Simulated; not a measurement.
# What LDA and CCSD(T) cost for C4H10F3NSi

C4H10F3NSi (SMILES CC(C)(C)N[Si](F)(F)F) has 19 atoms, and is taken here as neutral and with spin multiplicity 1. A run at the CCSD(T)/def2-TZVPP level (430 basis functions) took 83 s, on one NVIDIA H100 GPU and 5 threads of an AMD EPYC 7R13 (Zen 3).

Neighbour distances include: Si–F 1.58 Å, Si–N 1.67 Å, C–N 1.47 Å, C–C 1.52 to 1.53 Å. Single points, computed with an electronic-structure code. Each one ran with one NVIDIA H100 GPU and 5 threads of an AMD EPYC 7R13 (Zen 3).

| Method | Basis | Energy (hartree) | Correlation energy (hartree) | HOMO–LUMO gap (eV) | Dipole (D) | Wall time | Notes |
| --- | --- | --- | --- | --- | --- | --- | --- |
| LDA | def2-TZVPP (430 functions) | −797.71832 | – | 5.86 | – | 13 s |  |
| revPBE-D4 | def2-TZVPP (430 functions) | −802.51000 | – | 5.97 | – | 38 s |  |
| B97M-V | def2-TZVPP (430 functions) | −802.52912 | – | 6.48 | – | 13 s |  |
| r²SCAN-D4 | def2-TZVPP (430 functions) | −802.44251 | – | 6.82 | 3.16 | 14 s | also forces |
| HSE06-D4 | def2-TZVPP (430 functions) | −802.02536 | – | 7.42 | – | 11 s |  |
| PBE0-D4 | def2-TZVPP (430 functions) | −802.05769 | – | 8.20 | – | 15 s |  |
| r²SCANh-D4 | def2-TZVPP (430 functions) | −802.41810 | – | 7.62 | – | 14 s |  |
| B2PLYP | def2-TZVPP (430 functions) | −802.24484 | – | – | – | 13 s | 13 frozen orbitals |
| MP2 | def2-QZVPP (826 functions) | −801.43896 | −1.91291 | – | – | 24 s | 13 frozen orbitals |
| RPA@PBE | def2-TZVPP (430 functions) | −802.17669 | −2.78605 | – | – | 14 s | 13 frozen orbitals |
| CCSD(T) | def2-TZVPP (430 functions) | −801.37545 | −1.88384 | – | – | 83 s | 13 frozen orbitals |

No ratio to LDA/def2-TZVPP is drawn for the higher levels, because of different settings or a GPU on a shared host.

The CCSD(T)/def2-TZVPP run was launched with `dft run in.yaml --threads 5 --pin off --events-out ev --progress --plain --max-ram 66560MiB --backend cuda --devices 0, --max-vram 37GiB`.

Times are wall-clock times, each measured once on a shared host, where other jobs can slow it. Other jobs may have used the GPU too. The program was a development build of December 2026, and later builds may differ in speed. Unless noted, its times include a search for a lower state from other starts. The results hold for the settings shown, and need not be converged.
